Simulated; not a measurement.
# K6H5: results and run times by method

K6H5 has 11 atoms, and is taken here with a charge of +1 and with spin multiplicity 1. A run at the CCSD(T)/def2-SVP level (169 basis functions) finished in 81 s, on 4 threads of an Arm Neoverse V1, building on an earlier run. Every run below took under five minutes.

Neighbour distances: K–K 3.73 to 4.85 Å, K–H 2.33 to 2.81 Å. Single points, computed with an electronic-structure code. Settings: no search from other starts; started from an earlier run. Each one ran with 4 threads of an Arm Neoverse V1.

| Method | Basis | Energy (hartree) | Correlation energy (hartree) | HOMO–LUMO gap (eV) | Wall time | Notes |
| --- | --- | --- | --- | --- | --- | --- |
| LDA | def2-TZVP (228 functions) | −3591.90033 | – | 1.66 | 3.2 s |  |
| revPBE-D4 | def2-TZVP (228 functions) | −3601.80109 | – | 1.35 | 8.0 s |  |
| B97M-V | def2-TZVP (228 functions) | −3601.52271 | – | 1.97 | 31 s |  |
| r²SCAN-D4 | def2-TZVP (228 functions) | −3602.16911 | – | 2.36 | 15 s |  |
| PBE0-D4 | def2-TZVP (228 functions) | −3601.36468 | – | 3.01 | 11 s |  |
| MP2 | def2-TZVP (228 functions) | −3598.73976 | −1.05163 | – | 7.5 s | 30 frozen orbitals |
| CCSD(T) | def2-SVP (169 functions) | −3597.67439 | −0.44525 | – | 81 s | 30 frozen orbitals |

No ratio to LDA/def2-TZVP is drawn for the higher levels, because of different settings or a start from an earlier run.

The CCSD(T)/def2-SVP run was launched with `dft run in.yaml --threads 4 --pin off --events-out ev --progress --plain --max-ram 4787MiB`.

Each time is the wall time of a single run on a host shared with other jobs, which makes it rough. The times of the program are those of a development build of December 2026. The results hold for the settings shown, and need not be converged.
